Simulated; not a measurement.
# How long does PBE0 take for B7H13?

B7H13 has 20 atoms, and is taken here with a charge of −1 and with spin multiplicity 2. A run at the PBE0-D4/def2-TZVPD level (376 basis functions) needed 26 s, on 4 threads of an Arm Neoverse V1, building on an earlier run. Every run below took under a minute.

Neighbour distances: B–B 1.76 to 2.06 Å, B–H 1.20 to 1.37 Å. Single points, run with an electronic-structure code. Settings: def2-TZVPD (376 functions); unrestricted; no search from other starts; started from an earlier run. Hardware for each run: 4 threads of an Arm Neoverse V1.

| Method | Energy (hartree) | Wall time |
| --- | --- | --- |
| PBE-D4 | −181.55718 | 14 s |
| PBE0-D4 | −181.61395 | 26 s |

No ratio is drawn from the two times, because of a start from an earlier run.

The PBE0-D4 run was launched with `dft run in.yaml --threads 4 --pin off --events-out ev --progress --plain --max-ram 4787MiB`.

Times are wall-clock times, each measured once on a shared host, where other jobs can slow it. The times of the program are those of a development build of December 2026. The results hold for the settings shown, and need not be converged.
